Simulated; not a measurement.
SeF4 at 2 levels of theory: results, times and hardware

SeF4 has 5 atoms, and is taken here as neutral and with spin multiplicity 1. A run at the r²SCAN-D4/def2-SVP level (88 basis functions) needed 2.8 s, on 1 thread of an Arm Neoverse V1. Every run below took under ten seconds.

Neighbour distances: Se–F 1.74 to 2.13 Å. No bond of normal length joins SeF3 and F, which come within 1.83 Å. Single points, run with an electronic-structure code. Hardware for each run: 1 thread of an Arm Neoverse V1.

Method     Basis                    Energy (hartree)  Wall time  Notes
r²SCAN-D4  def2-SVP (88 functions)  −2799.92138       2.8 s      no search from other starts
HF         STO-3G (38 functions)    −2765.32425       0.56 s

No cost ratio is given, since the runs differ in settings.

The r²SCAN-D4/def2-SVP run was launched with:
    dft run input.yaml --threads 1 --pin off --max-ram 2610MiB --events-out events.jsonl --progress --plain --runs-dir runs

Each time is the wall time of a single run on a host shared with other jobs, which makes it rough. The program was a development build of December 2026, and later builds may differ in speed. Unless noted, its times include a search for a lower state from other starts. Results belong to these settings; their convergence is not shown here.
